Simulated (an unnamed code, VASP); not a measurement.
The cost of calculations on Si2As3

The system is a crystal of composition Si2As3. A run at the r²SCAN level (10 atoms, 12×12×2 k mesh) needed 20 min in VASP, with 1 MPI rank on an AMD EPYC (Zen 5).

Cell: 10 atoms, space group P-3m1, edges of 3.680, 3.680 and 22.716 Å, angles of 90°, 90° and 120°, 26.64 Å³ per atom. Single points with forces and stress, computed with VASP 6.6.1. Settings: a 12×12×2 k mesh; no spin polarisation. Hardware for each run: 1 MPI rank on an AMD EPYC (Zen 5).

Method  Basis                 Gap (eV)  Pressure (GPa)  Largest force (eV/Å)  Wall time
PBE     PAW (As, Si), 500 eV  0.98      0.2             0.075                 5.3 min
r²SCAN  PAW (As, Si), 550 eV  1.22      −1.6            0.272                 20 min

No cost ratio is given, since the runs differ in settings. The time of r²SCAN includes a first step with PBE, which took 4.5 min.

Starting cell: 5 atoms, space group P-3m1, edges of 3.625, 3.625 and 8.382 Å, angles of 90°, 90° and 120°, 19.07 Å³ per atom. Relaxation of cell and atoms, computed with the unnamed code. Settings: plane waves to 500 eV with PAW; a 12×12×6 k mesh; no spin polarisation; r²SCAN. Result: relaxed volume 19.14 Å³/atom, no gap.

Each step of the r²SCAN (VASP) run was launched with:
    mpirun -np 1 vasp_std > vasp.out

Times are wall-clock times, each measured once on a host shared with other jobs, which makes it rough. Gaps are read on the k mesh, which can miss the band edges. Results belong to these settings; their convergence is not shown here.
